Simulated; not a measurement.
# Timings for BSiNH8O3: r²SCAN, CCSD(T) and more

BSiNH8O3 (SMILES [NH3+][BH2-]O[SiH](O)O) has 14 atoms, and is taken here as neutral and with spin multiplicity 1. A run at the CCSD(T)/def2-SVP level (128 basis functions) finished in 9.6 s, on 2 threads of an Intel Xeon 6975P-C (Granite Rapids).

Neighbour distances include: Si–O 1.62 to 1.69 Å, B–O 1.46 Å, B–N 1.65 Å, Si–H 1.48 Å. Single points, run with an electronic-structure code. Each run used 2 threads of an Intel Xeon 6975P-C (Granite Rapids).
- PBE0 (def2-SVPD, 197 functions; also forces): 4.2 s; energy −599.01924 hartree, HOMO–LUMO gap 7.24 eV, dipole 5.04 D
- MP2 (def2-TZVPP, 309 functions; 10 frozen orbitals): 6.3 s; energy −598.87015 hartree, correlation energy −1.18943 hartree
- CCSD(T) (def2-SVP, 128 functions; 10 frozen orbitals): 9.6 s; energy −598.19043 hartree, correlation energy −1.00739 hartree

No ratio to PBE0/def2-SVPD is drawn for MP2/def2-TZVPP or CCSD(T)/def2-SVP, since the runs differ in settings.

Another geometry was used too. Neighbour distances include: Si–O 1.58 to 1.66 Å, B–O 1.44 Å, B–N 1.67 Å, Si–H 1.46 Å. Single point, computed with an electronic-structure code. Settings: def2-SVP (128 functions); no search from other starts. r²SCAN-D4 took 1.3 s on 2 threads of an Intel Xeon 6975P-C (Granite Rapids). Result: energy −599.25478 hartree, HOMO–LUMO gap 6.81 eV.

The CCSD(T)/def2-SVP run was launched with `dft run input.yaml --threads 2 --pin off --max-ram 6090MiB --events-out events.jsonl --progress --plain --runs-dir runs`.

Times are wall-clock times, each measured once on a shared host, where other jobs can slow it. The program was a development build of December 2026, and later builds may differ in speed. Unless noted, its times include a search for a lower state from other starts. The results hold for the settings shown, and need not be converged.
